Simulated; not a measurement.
C4H12O4SW: results and run times by method

C4H12O4SW has 22 atoms, and is taken here as neutral and with spin multiplicity 3, which need not be its ground state. A run at the PBE0-D4/def2-SVP level (222 basis functions) took 35 s, on 4 threads of an Arm Neoverse V1. Every run below took under a minute.

Neighbour distances: W–S 2.19 Å, W–O 1.98 Å, C–O 1.40 Å, C–H 1.12 Å. Single points, run with an electronic-structure code. Settings: def2-SVP (222 functions); unrestricted; no search from other starts; core potential. Hardware for each run: 4 threads of an Arm Neoverse V1.

Method    Energy (hartree)  Wall time  Notes
PBE-D4    −924.79445        16 s       started from an earlier run
BHLYP-D4  −925.02128        39 s       started from an earlier run
PBE0-D4   −924.76307        35 s

No ratio to PBE-D4 is drawn for BHLYP-D4 or PBE0-D4, because of different settings or a start from an earlier run.

The PBE0-D4 run was launched with:
    dft run in.yaml --threads 4 --pin off --events-out ev --progress --plain --max-ram 6963MiB

Each time is the wall time of a single run on a host shared with other jobs, which makes it rough. The times of the program are those of a development build of December 2026. The results hold for the settings shown, and need not be converged.
